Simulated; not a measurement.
# What r²SCAN and CCSD(T) cost for SiN2H5Br

SiN2H5Br (SMILES NN[SiH2]Br) has 9 atoms, and is taken here as neutral and with spin multiplicity 1. A run at the CCSD(T)/def2-SVP level (103 basis functions) took 17 s, on 1 thread of an Arm Neoverse V1. Every run below took under a minute.

Neighbour distances include: Si–Br 2.27 Å, Si–N 1.72 Å, N–N 1.43 Å, Si–H 1.48 Å. Single points, computed with an electronic-structure code. Hardware for each run: 1 thread of an Arm Neoverse V1.

| Method | Basis | Energy (hartree) | Correlation energy (hartree) | Wall time | Notes |
| --- | --- | --- | --- | --- | --- |
| MP2 | def2-TZVPP (222 functions) | −2974.07645 | −0.82397 | 9.9 s | 16 frozen orbitals |
| CCSD(T) | def2-SVP (103 functions) | −2973.41834 | −0.72236 | 17 s | 16 frozen orbitals |

No cost ratio is given, since the runs differ in settings.

Another geometry was used too. Neighbour distances include: Si–Br 2.22 Å, Si–N 1.71 Å, N–N 1.42 Å, Si–H 1.45 to 1.46 Å. Single point, computed with an electronic-structure code. Settings: def2-SVP (103 functions); no search from other starts. r²SCAN-D4 took 3.3 s on 1 thread of an Arm Neoverse V1. Result: energy −2975.59749 hartree.

The CCSD(T)/def2-SVP run was launched with `dft run input.yaml --threads 1 --pin off --max-ram 2610MiB --events-out events.jsonl --progress --plain --runs-dir runs`.

Each time is the wall time of a single run on a host shared with other jobs, which makes it rough. The program was a development build of December 2026, and later builds may differ in speed. Unless noted, its times include a search for a lower state from other starts. The results hold for the settings shown, and need not be converged.
